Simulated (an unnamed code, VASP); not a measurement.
# BaPdP: results and run times by method

The system is a periodic cell of composition BaPdP. A relaxation of cell and atoms at the r²SCAN+rVV10 level (6 atoms, 6×6×2 k mesh) took 69 min in VASP, with 1 MPI rank on an Intel Xeon.

Starting cell: 6 atoms, edges of 3.751, 3.751 and 10.266 Å, angles of 90°, 24.07 Å³ per atom. Relaxation of cell and atoms, computed with VASP 6.6.1. Settings: plane waves to 550 eV with PAW (Ba_sv, P, Pd); a 6×6×2 k mesh; no spin polarisation. r²SCAN+rVV10 took 69 min with 1 MPI rank on an Intel Xeon. Result: relaxed volume 25.19 Å³/atom, no gap.

The time of r²SCAN+rVV10 includes a first relaxation with PBE, which took 14 min.

Starting cell: 6 atoms, space group P1, edges of 3.744, 3.762 and 10.329 Å, angles of 90.2°, 90° and 92.3°, 24.23 Å³ per atom. Relaxation of cell and atoms, computed with the unnamed code. Settings: plane waves to 420 eV with PAW; a 6×6×2 k mesh; no spin polarisation; PBEsol. Result: relaxed volume 24.76 Å³/atom, no gap.

Each step of the r²SCAN+rVV10 run was launched with `mpirun -np 1 vasp_std > vasp.out`.

Times are wall-clock times, each measured once on a host shared with other jobs, which makes it rough. Results belong to these settings; their convergence is not shown here.
